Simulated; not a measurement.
# Timings for Si30Sb2: PBE, HSE06 and more

The system is a supercell of composition Si30Sb2 with a charge of +2 per cell. A run at the HSE06 level (32 atoms, 1×1×1 shifted k mesh) finished in 10 s, on 8 threads of an Intel Xeon 6975P-C (Granite Rapids), building on an earlier run. Every run below took under a minute.

Cell: 32 atoms, edges of 9.474 Å, angles of 109.5°, 20.46 Å³ per atom. Single points with forces, computed with an electronic-structure code. Settings: a 1×1×1 shifted k mesh; no spin polarisation. Each run used 8 threads of an Intel Xeon 6975P-C (Granite Rapids).
- PBE (plane waves to 550 eV with PAW (an earlier set)): 1.9 s; gap 1.79 eV, largest force 0.044 eV/Å
- r²SCAN (plane waves to 500 eV with PAW (an earlier set)): 2.5 s; gap 2.05 eV, largest force 0.130 eV/Å
- HSE06 (plane waves to 420 eV with PAW (an earlier set); started from an earlier run; also populations and analysis of states): 10 s; largest force 0.179 eV/Å

No ratio to PBE is drawn for r²SCAN or HSE06, since the runs differ in settings. At one k point in this cell, the results of HSE06 may be off.

The HSE06 run was launched with `dft run input.yaml --threads 8 --pin off --max-ram 18841MiB --backend cpu --events-out ev --progress --plain --runs-dir out`.

Each time is the wall time of a single run on a host shared with other jobs, which makes it rough. The program was a development build of December 2026, and later builds may differ in speed. Gaps lie between the cell's highest filled and lowest empty level on the k mesh. The 1×1×1 mesh is coarse, and a denser one would cost more. The results hold for the settings shown, and need not be converged.
